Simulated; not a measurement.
# How long does HSE06 take for CuIn31As32?

The system is a supercell of composition CuIn31As32 with a charge of −1 per cell. A run at the HSE06 level (64 atoms, 1×1×1 shifted k mesh) finished in 2.3 min, on one NVIDIA GB200 GPU and 8 threads of an Arm Neoverse V2.

Cell: 64 atoms, edges of 12.175 Å, angles of 90°, 28.20 Å³ per atom. Single point with forces, populations and analysis of states, computed with an electronic-structure code. Settings: plane waves to 420 eV with PAW; a 1×1×1 shifted k mesh; spin-polarised; symmetry off. HSE06 took 2.3 min on one NVIDIA GB200 GPU and 8 threads of an Arm Neoverse V2. Result: largest force 0.431 eV/Å.

At one k point in this cell, the results of HSE06 may be off.

Starting cell: 64 atoms, edges of 12.175 Å, angles of 90°, 28.20 Å³ per atom. Its atoms' positions may differ from those above. Relaxation of the atoms, computed with an electronic-structure code. Further output: populations. Settings: plane waves to 420 eV with PAW; a 1×1×1 shifted k mesh; spin-polarised; symmetry off. PBEsol took 8.5 s on one NVIDIA GB200 GPU and 8 threads of an Arm Neoverse V2. Result: no gap, net moment 0.98 μB.

The HSE06 run was launched with `dft run in.yaml --threads 8 --pin off --max-ram 118750MiB --runs-dir r --events-out ev --progress --plain --backend cuda --devices 0, --max-vram 170GiB`.

Each time is the wall time of a single run on a host shared with other jobs, which makes it rough. Other jobs may have used the GPU too. The program was a development build of December 2026, and later builds may differ in speed. With spin, its times can include a search for a lower state. The 1×1×1 mesh is coarse, and a denser one would cost more. The results hold for the settings shown, and need not be converged.
